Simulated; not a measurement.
# Timings for Hg3Cd5Se8: PBEsol and HSE06

The system is a periodic cell of composition Hg3Cd5Se8. A run at the HSE06 level (64 atoms, 1×1×1 k mesh) finished in 84 s, on one NVIDIA GB300 GPU and 8 threads of an Arm Neoverse V2. Every run below took under five minutes.

Cell: 64 atoms, space group P1, edges of 12.202 Å, angles of 90°, 28.39 Å³ per atom. Single point with forces, populations and analysis of states, run with an electronic-structure code. Settings: plane waves to 420 eV with PAW; a 1×1×1 k mesh; no spin polarisation. HSE06 took 84 s on one NVIDIA GB300 GPU and 8 threads of an Arm Neoverse V2. Result: gap 0.87 eV, largest force 0.110 eV/Å.

Starting cell: 64 atoms, space group P1, edges of 12.201 Å, angles of 90°, 28.38 Å³ per atom. Relaxation of the atoms and part of the cell, computed with an electronic-structure code. Further output: populations. Settings: plane waves to 420 eV with PAW; a 1×1×1 shifted k mesh; no spin polarisation; symmetry off. PBEsol took 15 s on one NVIDIA GB300 GPU and 8 threads of an Arm Neoverse V2. Result: relaxed volume 28.39 Å³/atom, gap 1.17 eV.

The HSE06 run was launched with `dft run in.yaml --threads 8 --pin off --max-ram 118750MiB --runs-dir r --events-out ev --progress --plain --backend cuda --devices 0,`.

Each time is the wall time of a single run on a host shared with other jobs, which makes it rough. Other jobs may have used the GPU too. The program was a development build of December 2026, and later builds may differ in speed. Gaps are read on the k mesh, which can miss the band edges. The results hold for the settings shown, and need not be converged.
